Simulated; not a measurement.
# Timings for CrIn63P64: PBEsol and HSE06

The system is a supercell of composition CrIn63P64. A run at the HSE06 level (128 atoms, 1×1×1 shifted k mesh) took 12 min, on one NVIDIA GB200 GPU and 8 threads of an Arm Neoverse V2.

Cell: 128 atoms, edges of 16.626 Å, angles of 60°, 25.39 Å³ per atom. Single point with forces, populations and analysis of states, computed with an electronic-structure code. Settings: plane waves to 420 eV with PAW; a 1×1×1 shifted k mesh; spin-polarised; symmetry off. HSE06 took 12 min on one NVIDIA GB200 GPU and 8 threads of an Arm Neoverse V2. Result: largest force 0.358 eV/Å.

At one k point in this cell, the results of HSE06 may be off.

Starting cell: 128 atoms, edges of 16.626 Å, angles of 60°, 25.39 Å³ per atom. Its atoms' positions may differ from those above. Relaxation of the atoms, run with an electronic-structure code. Further output: populations. Settings: plane waves to 420 eV with PAW; a 1×1×1 shifted k mesh; spin-polarised; symmetry off. PBEsol took 18 s on one NVIDIA GB200 GPU and 8 threads of an Arm Neoverse V2. Result: gap 0.36 eV, net moment 3.00 μB.

The HSE06 run was launched with `dft run in.yaml --threads 8 --pin off --max-ram 118750MiB --runs-dir r --events-out ev --progress --plain --backend cuda --devices 0, --max-vram 170GiB`.

Each time is the wall time of a single run on a shared host, where other jobs can slow it. Other jobs may have used the GPU too. The program was a development build of December 2026, and later builds may differ in speed. With spin, its times can include a search for a lower state. Gaps lie between the cell's highest filled and lowest empty level on the k mesh. The results hold for the settings shown, and need not be converged.
